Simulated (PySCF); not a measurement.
Timings for C6H6F2O: PW91 and PBE0

C6H6F2O (SMILES C#CCC(=O)CC(F)F) has 15 atoms, and is taken here as neutral and with spin multiplicity 1. An NMR calculation at the PBE0/pcSseg-1 level (183 basis functions) needed 22 s in PySCF, on 1 thread of an AMD EPYC 7B13 (Zen 3). Every run below took under a minute.

Neighbour distances: C–F 1.35 to 1.36 Å, C–O 1.20 Å, C–C 1.20 to 1.52 Å, C–H 1.05 to 1.10 Å. NMR calculations, run with PySCF 2.14.0 (with in-house routines). Settings: density fitting. Hardware for each run: 1 thread of an AMD EPYC 7B13 (Zen 3).

Method  Basis                     Mean C shielding (ppm)  Mean H shielding (ppm)  HOMO–LUMO gap (eV)  Wall time
PW91    def2-SVP (156 functions)  100.8                   28.29                   3.89                27 s
PBE0    pcSseg-1 (183 functions)  90.2                    28.10                   6.55                22 s

No cost ratio is given, since the runs differ in settings.

Times are wall-clock times, each measured once on a shared host, where other jobs can slow it. The results hold for the settings shown, and need not be converged.
